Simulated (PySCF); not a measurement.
# Timings for LaH8O4: PBE and ωB97X

LaH8O4 has 13 atoms, and is taken here with a charge of +2 and with spin multiplicity 1. A run at the ωB97X level (127 basis functions) took 23 s in PySCF, on 2 threads of an AMD EPYC 7R43 (Zen 3), building on an earlier run. Every run below took under a minute.

Neighbour distances: La–O 2.63 Å, O–H 0.97 Å. Single points with forces, run with PySCF 2.14.0. Settings: La lcecp-0-SVP with ECP47, O def2-SVP, H def2-SVP (127 functions); density fitting; one f electron in the core, outside the multiplicity; started from an earlier run. Each run used 2 threads of an AMD EPYC 7R43 (Zen 3).
- PBE: 20 s; energy −330.85411 hartree, HOMO–LUMO gap 6.93 eV
- ωB97X: 23 s; energy −331.11699 hartree, HOMO–LUMO gap 14.16 eV

No cost ratio is given, because of a start from an earlier run.

The ωB97X run was launched with `OMP_NUM_THREADS=2 python run.py`.

Times are wall-clock times, each measured once on a host shared with other jobs, which makes it rough. The results hold for the settings shown, and need not be converged.
